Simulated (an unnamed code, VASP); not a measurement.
# How long does r²SCAN take for K3BrCl2?

The system is a crystal of composition K3BrCl2. A relaxation of cell and atoms at the r²SCAN+rVV10 level (6 atoms, 6×6×6 k mesh) needed 2.6 min in the unnamed code, on 2 threads of an Intel Xeon at 2.5 GHz (Skylake/Cascade Lake).

Starting cell: 6 atoms, space group Immm, edges of 7.775 Å, angles of 146.4°, 131.7° and 60.1°, 32.01 Å³ per atom. Relaxation of cell and atoms, computed with the unnamed code. Settings: plane waves to 500 eV with PAW; a 6×6×6 k mesh; no spin polarisation. r²SCAN+rVV10 took 2.6 min on 2 threads of an Intel Xeon at 2.5 GHz (Skylake/Cascade Lake). Result: relaxed volume 31.91 Å³/atom, gap 5.35 eV.

The cell is the same as at the start above. Single point with forces and stress, run with VASP 6.6.1. Settings: plane waves to 500 eV with PAW (Br, Cl, K_sv); a 6×6×6 k mesh; no spin polarisation; PBEsol. Result: gap 4.66 eV, pressure 0.0 GPa, largest force 0.007 eV/Å.

The r²SCAN+rVV10 run was launched with `dft run input.yaml --threads 2 --pin off --max-ram 2211MiB --backend cpu --events-out ev --progress --plain --runs-dir out`.

Times are wall-clock times, each measured once on a host shared with other jobs, which makes it rough. The times of the unnamed code are those of a development build of December 2026. Gaps are read on the k mesh, which can miss the band edges. Results belong to these settings; their convergence is not shown here.
